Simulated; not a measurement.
# Timings for C2H7BrGeSi: r²SCAN, CCSD(T) and more

C2H7BrGeSi (SMILES C=C[SiH2][GeH2][Br]) has 12 atoms, and is taken here as neutral and with spin multiplicity 1. A run at the CCSD(T)/def2-SVP level (145 basis functions) needed 85 s, on 2 threads of an Intel Xeon at 2.5 GHz (Skylake/Cascade Lake). Every run below took under five minutes.

Neighbour distances include: Ge–Br 2.35 Å, Ge–Si 2.40 Å, Si–C 1.88 Å, C–C 1.35 Å. Single points, run with an electronic-structure code. Each one ran with 2 threads of an Intel Xeon at 2.5 GHz (Skylake/Cascade Lake).

| Method | Basis | Energy (hartree) | Correlation energy (hartree) | Wall time | Notes |
| --- | --- | --- | --- | --- | --- |
| MP2 | def2-TZVPP (298 functions) | −5017.57330 | −0.97904 | 40 s | 25 frozen orbitals |
| CCSD(T) | def2-SVP (145 functions) | −5016.72501 | −0.90096 | 85 s | 25 frozen orbitals |

No ratio is drawn from the two times, since the runs differ in settings.

Another geometry was used too. Neighbour distances include: Ge–Br 2.31 Å, Ge–Si 2.37 Å, Si–C 1.88 Å, C–C 1.32 Å. Single point, computed with an electronic-structure code. Settings: def2-SVP (145 functions); no search from other starts. r²SCAN-D4 took 6.3 s on 2 threads of an Intel Xeon at 2.5 GHz (Skylake/Cascade Lake). Result: energy −5020.27911 hartree, HOMO–LUMO gap 5.34 eV.

The CCSD(T)/def2-SVP run was launched with `dft run input.yaml --threads 2 --pin off --max-ram 5220MiB --events-out events.jsonl --progress --plain --runs-dir runs`.

Each time is the wall time of a single run on a shared host, where other jobs can slow it. The program was a development build of December 2026, and later builds may differ in speed. Unless noted, its times include a search for a lower state from other starts. The results hold for the settings shown, and need not be converged.
